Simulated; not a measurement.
# What PBE and CCSD(T) cost for NaBSiH4

NaBSiH4 has 7 atoms, and is taken here as neutral and with spin multiplicity 1. A run at the CCSD(T)/def2-TZVPP level (161 basis functions) finished in 25 s, on 2 threads of an Arm Neoverse V1. Every run below took under a minute.

Neighbour distances include: Na–Si 2.95 Å, B–Si 1.87 Å, Na–B 2.54 Å, Si–H 1.49 Å. Single points, computed with an electronic-structure code. Settings: def2-TZVPP (161 functions). Hardware for each run: 2 threads of an Arm Neoverse V1.

| Method | Energy (hartree) | Correlation energy (hartree) | HOMO–LUMO gap (eV) | Wall time | Notes |
| --- | --- | --- | --- | --- | --- |
| PBE-D4 | −478.71578 | – | – | 2.1 s |  |
| r²SCAN-D4 | −478.94965 | – | – | 4.1 s |  |
| B3LYP-D4 | −479.07887 | – | – | 3.0 s |  |
| PBE0-D4 | −478.76548 | – | 3.53 | 2.5 s |  |
| ωB97M-V | −478.95940 | – | – | 9.5 s |  |
| CCSD(T) | −478.25228 | −0.48091 | – | 25 s | 7 frozen orbitals |

At the same numerical settings on the same kind of machine, r²SCAN-D4 took about 2.0 times as long as PBE-D4, ωB97M-V about 4.6 times and CCSD(T) about 12 times.

The CCSD(T) run was launched with `dft run in.yaml --threads 2 --pin off --events-out ev --progress --plain --max-ram 4352MiB`.

Times are wall-clock times, each measured once on a shared host, where other jobs can slow it. The program was a development build of December 2026, and later builds may differ in speed. Unless noted, its times include a search for a lower state from other starts. Results belong to these settings; their convergence is not shown here.
